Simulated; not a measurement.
# How long does HSE06 take for Y31VN32?

The system is a supercell of composition Y31VN32 with a charge of +2 per cell. A run at the HSE06 level (64 atoms, 1×1×1 shifted k mesh) took 16 s, on one NVIDIA GB200 GPU and 8 threads of an Arm Neoverse V2.

Cell: 64 atoms, edges of 9.713 Å, angles of 90°, 14.32 Å³ per atom. Single points with forces, populations and analysis of states, computed with an electronic-structure code. Settings: a 1×1×1 shifted k mesh; no spin polarisation; symmetry off. Each run used one NVIDIA GB200 GPU and 8 threads of an Arm Neoverse V2.

| Method | Basis | Gap (eV) | Largest force (eV/Å) | Wall time |
| --- | --- | --- | --- | --- |
| r²SCAN | PAW, 500 eV | 1.69 | 0.124 | 3.8 s |
| HSE06 | PAW, 420 eV | 2.44 | 0.618 | 16 s |

No ratio is drawn from the two times, since the runs differ in settings.

The HSE06 run was launched with `dft run in.yaml --threads 8 --pin off --max-ram 118750MiB --runs-dir r --events-out ev --progress --plain --backend cuda --devices 0, --max-vram 170GiB`.

Times are wall-clock times, each measured once on a shared host, where other jobs can slow it. Other jobs may have used the GPU too. The program was a development build of December 2026, and later builds may differ in speed. Gaps lie between the cell's highest filled and lowest empty level on the k mesh. Results belong to these settings; their convergence is not shown here.
